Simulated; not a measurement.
# How long does CCSD(T) take for CH8AsBO?

CH8AsBO has 12 atoms, and is taken here as neutral and with spin multiplicity 1. A run at the CCSD(T)/def2-TZVPP level (253 basis functions) finished in 2.1 min, on 8 threads of an Intel Xeon at 2.5 GHz. Every run below took under five minutes.

Neighbour distances include: B–As 2.26 Å, C–O 1.42 Å, B–O 1.52 Å, As–H 1.52 to 1.83 Å. The geometry comes from a search for a transition state. Single points, computed with an electronic-structure code. Hardware for each run: 8 threads of an Intel Xeon at 2.5 GHz.

| Method | Basis | Energy (hartree) | Correlation energy (hartree) | HOMO–LUMO gap (eV) | Wall time | Notes |
| --- | --- | --- | --- | --- | --- | --- |
| BLYP-D4 | def2-TZVPP (253 functions) | −2378.86806 | – | – | 2.5 s |  |
| PBE-D4 | def2-TZVPP (253 functions) | −2378.35184 | – | – | 2.6 s |  |
| B97M-V | def2-TZVPP (253 functions) | −2378.43691 | – | – | 8.5 s |  |
| r²SCAN-D4 | def2-TZVPP (253 functions) | −2378.77741 | – | – | 3.8 s |  |
| HF | STO-3G (41 functions) | −2349.46460 | – | – | 0.31 s |  |
| B3LYP-D4 | def2-TZVPP (253 functions) | −2378.93308 | – | – | 3.1 s |  |
| PBE0-D4 | def2-TZVPP (253 functions) | −2378.42894 | – | 7.18 | 3.5 s |  |
| ωB97M-V | def2-TZVPP (253 functions) | −2378.65547 | – | – | 8.1 s |  |
| PBE-QIDH | def2-TZVPP (253 functions) | −2378.07894 | – | – | 6.5 s | 12 frozen orbitals |
| MP2 | def2-QZVPP (500 functions) | −2377.46344 | −1.17246 | – | 29 s | 12 frozen orbitals |
| RPA@PBE | def2-TZVPP (253 functions) | −2377.56950 | −1.38967 | – | 6.0 s | 12 frozen orbitals |
| CCSD(T) | def2-TZVPP (253 functions) | −2377.15981 | −0.92083 | – | 2.1 min | 12 frozen orbitals |

With matching settings and hardware, PBE-QIDH/def2-TZVPP took about 2.5 times as long as PBE-D4/def2-TZVPP, RPA@PBE/def2-TZVPP about 2.3 times and CCSD(T)/def2-TZVPP about 48 times. No ratio to PBE-D4/def2-TZVPP is drawn for MP2/def2-QZVPP, since the runs differ in settings.

The CCSD(T)/def2-TZVPP run was launched with `dft run in.yaml --threads 8 --pin off --events-out ev --progress --plain --max-ram 19148MiB`.

Times are wall-clock times, each measured once on a shared host, where other jobs can slow it. The program was a development build of December 2026, and later builds may differ in speed. Unless noted, its times include a search for a lower state from other starts. Results belong to these settings; their convergence is not shown here.
